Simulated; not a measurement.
# C4H13NSi at 2 levels of theory: results, times and hardware

C4H13NSi (SMILES CCC[SiH](C)N) has 19 atoms, and is taken here as neutral and with spin multiplicity 1. A geometry optimisation at the B3LYP-D4/STO-3G level (47 basis functions) finished in 49 s, on 1 thread of an Arm Neoverse V1. Every run below took under five minutes.

Neighbour distances at the start include: Si–N 1.75 Å, Si–C 1.77 to 1.85 Å, C–C 1.53 to 1.57 Å, Si–H 1.51 Å. Geometry optimisations, computed with an electronic-structure code. Settings: STO-3G (47 functions). Each run used 1 thread of an Arm Neoverse V1.
- B3LYP-D4 (no search from other starts): 49 s; energy −498.60658 hartree, dipole 1.25 D
- PBE0-D4: 71 s; energy −498.23683 hartree, dipole 1.28 D

No cost ratio is given, since the runs differ in settings.

The B3LYP-D4 run was launched with `dft run input.yaml --threads 1 --pin off --max-ram 2048MiB --backend cpu --events-out ev --progress --plain --runs-dir out`.

Each time is the wall time of a single run on a host shared with other jobs, which makes it rough. The times of the program are those of a development build of December 2026. Unless noted, its times include a search for a lower state from other starts. The results hold for the settings shown, and need not be converged.
